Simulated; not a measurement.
# CH6B2Si: results and run times by method

CH6B2Si has 10 atoms, and is taken here as neutral and with spin multiplicity 1. A run at the r²SCAN-D4/def2-SVP level (90 basis functions) finished in 6.3 s, on 1 thread of an AMD EPYC (Zen 3). Every run below took under ten seconds.

Neighbour distances include: Si–C 1.91 Å, B–Si 1.96 Å, B–C 1.52 to 1.66 Å, Si–H 1.47 Å. Single points, run with an electronic-structure code. Each run used 1 thread of an AMD EPYC (Zen 3).

| Method | Basis | Energy (hartree) | Wall time | Notes |
| --- | --- | --- | --- | --- |
| r²SCAN-D4 | def2-SVP (90 functions) | −380.53989 | 6.3 s | no search from other starts |
| HF | STO-3G (30 functions) | −375.13157 | 0.92 s |  |

No cost ratio is given, since the runs differ in settings.

The r²SCAN-D4/def2-SVP run was launched with `dft run input.yaml --threads 1 --pin off --max-ram 2610MiB --events-out events.jsonl --progress --plain --runs-dir runs`.

Times are wall-clock times, each measured once on a host shared with other jobs, which makes it rough. The times of the program are those of a development build of December 2026. Unless noted, its times include a search for a lower state from other starts. The results hold for the settings shown, and need not be converged.
